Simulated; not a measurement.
# CCl3F3Si: results and run times by method

CCl3F3Si (SMILES F[Si](F)(F)C(Cl)(Cl)Cl) has 8 atoms, and is taken here as neutral and with spin multiplicity 3, which need not be its ground state. A run at the PBE0/def2-SVPD level (194 basis functions) took 8.8 min, on 2 threads of an Arm Neoverse V1. Every run below took under ten minutes.

Neighbour distances: C–Cl 1.78 Å, Si–F 1.59 Å, Si–C 1.89 Å. Single point, computed with an electronic-structure code. Settings: def2-SVPD (194 functions); unrestricted. PBE0 took 8.8 min on 2 threads of an Arm Neoverse V1. Result: energy −2006.04356 hartree.

Another geometry was used too. Neighbour distances: C–Cl 1.78 Å, Si–F 1.57 Å, Si–C 1.91 Å. Single point, run with an electronic-structure code. Settings: def2-SVP (128 functions); unrestricted; no search from other starts. r²SCAN-D4 took 21 s on 2 threads of an Arm Neoverse V1. Result: energy −2006.64452 hartree.

The PBE0/def2-SVPD run was launched with `dft run input.yaml --threads 2 --pin off --max-ram 6090MiB --events-out events.jsonl --progress --plain --runs-dir runs`.

Times are wall-clock times, each measured once on a shared host, where other jobs can slow it. The times of the program are those of a development build of December 2026. Unless noted, its times include a search for a lower state from other starts. The results hold for the settings shown, and need not be converged.
